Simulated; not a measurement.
# Timings for C27H22N2: PBE and PBE0

C27H22N2 has 51 atoms, and is taken here with a charge of −1 and with spin multiplicity 2. A run at the PBE0-D4/def2-TZVP level (1031 basis functions) needed 16 s, on one NVIDIA H100 GPU and 2 threads of an AMD EPYC 7R13 (Zen 3). Every run below took under a minute.

Neighbour distances: C–N 1.17 to 1.45 Å, C–C 1.39 to 1.48 Å, C–H 1.09 to 1.11 Å. Single points, run with an electronic-structure code. Settings: def2-TZVP (1031 functions); unrestricted; no search from other starts; density fitting. Each one ran with one NVIDIA H100 GPU and 2 threads of an AMD EPYC 7R13 (Zen 3).
- PBE-D4 (started from an earlier run): 11 s; energy −1150.66842 hartree
- PBE0-D4: 16 s; energy −1150.74679 hartree

No ratio is drawn from the two times, since the runs differ in settings. The highest filled level lies above zero in at least one run, where the extra charge is then held only by the finite basis.

The PBE0-D4 run was launched with `dft run in.yaml --threads 2 --pin off --events-out ev --progress --plain --max-ram 31744MiB --backend cuda --devices 0, --max-vram 18GiB`.

Times are wall-clock times, each measured once on a host shared with other jobs, which makes it rough. Other jobs may have used the GPU too. The program was a development build of December 2026, and later builds may differ in speed. The results hold for the settings shown, and need not be converged.
